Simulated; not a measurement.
# The cost of calculations on KSnH2OF

KSnH2OF has 6 atoms, and is taken here as neutral and with spin multiplicity 3, which need not be its ground state. A run at the PBE0/def2-TZVPD level (190 basis functions) finished in 53 s, on 2 threads of an Arm Neoverse V1.

Neighbour distances include: K–Sn 3.29 Å, Sn–F 2.09 Å, Sn–O 2.14 Å, K–F 2.43 Å. Single point, run with an electronic-structure code. Settings: def2-TZVPD (190 functions); unrestricted; core potential. PBE0 took 53 s on 2 threads of an Arm Neoverse V1. Result: energy −990.23234 hartree.

Another geometry was used too. Neighbour distances include: K–Sn 3.27 Å, Sn–F 2.08 Å, Sn–O 2.12 Å, K–F 2.43 Å. Single point, run with an electronic-structure code. Settings: def2-SVP (88 functions); unrestricted; no search from other starts; core potential. r²SCAN-D4 took 8.1 s on 2 threads of an Arm Neoverse V1. Result: energy −990.23299 hartree.

The PBE0/def2-TZVPD run was launched with `dft run input.yaml --threads 2 --pin off --max-ram 4350MiB --events-out events.jsonl --progress --plain --runs-dir runs`.

Times are wall-clock times, each measured once on a shared host, where other jobs can slow it. The program was a development build of December 2026, and later builds may differ in speed. Unless noted, its times include a search for a lower state from other starts. Results belong to these settings; their convergence is not shown here.
